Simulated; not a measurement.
# Al6N6: results and run times by method

Al6N6 has 12 atoms, and is taken here as neutral and with spin multiplicity 3, which need not be its ground state. A run at the PBE0-D4/def2-TZVP level (408 basis functions) finished in 63 s, on 4 threads of an Arm Neoverse V2. Every run below took under five minutes.

Neighbour distances: Al–Al 2.46 to 3.00 Å, Al–N 1.80 to 1.94 Å, N–N 1.65 Å. Single points, computed with an electronic-structure code. Settings: def2-TZVP (408 functions); unrestricted; no search from other starts. Hardware for each run: 4 threads of an Arm Neoverse V2.

| Method | Energy (hartree) | Wall time | Notes |
| --- | --- | --- | --- |
| PBE-D4 | −1782.31696 | 28 s | started from an earlier run |
| r²SCAN-D4 | −1783.14508 | 69 s | started from an earlier run |
| PBE0-D4 | −1782.40282 | 63 s |  |

No ratio to PBE-D4 is drawn for r²SCAN-D4 or PBE0-D4, because of different settings or a start from an earlier run.

The PBE0-D4 run was launched with `dft run in.yaml --threads 4 --pin off --events-out ev --progress --plain --max-ram 6963MiB`.

Each time is the wall time of a single run on a host shared with other jobs, which makes it rough. The program was a development build of December 2026, and later builds may differ in speed. The results hold for the settings shown, and need not be converged.
